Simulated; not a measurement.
# What HF and r²SCAN cost for CH5AlBF

CH5AlBF has 9 atoms, and is taken here as neutral and with spin multiplicity 1. A run at the r²SCAN-D4/def2-SVP level (85 basis functions) finished in 1.2 s, on 2 threads of an Arm Neoverse V2. Every run below took under ten seconds.

Neighbour distances include: Al–F 1.87 Å, Al–C 2.14 Å, Al–B 2.34 Å, B–F 1.46 Å. Single points, run with an electronic-structure code. Each run used 2 threads of an Arm Neoverse V2.

| Method | Basis | Energy (hartree) | Wall time | Notes |
| --- | --- | --- | --- | --- |
| r²SCAN-D4 | def2-SVP (85 functions) | −407.95211 | 1.2 s | no search from other starts |
| HF | STO-3G (29 functions) | −401.78508 | 0.10 s |  |

No cost ratio is given, since the runs differ in settings.

The r²SCAN-D4/def2-SVP run was launched with `dft run input.yaml --threads 2 --pin off --max-ram 4350MiB --events-out events.jsonl --progress --plain --runs-dir runs`.

Times are wall-clock times, each measured once on a shared host, where other jobs can slow it. The program was a development build of December 2026, and later builds may differ in speed. Unless noted, its times include a search for a lower state from other starts. The results hold for the settings shown, and need not be converged.
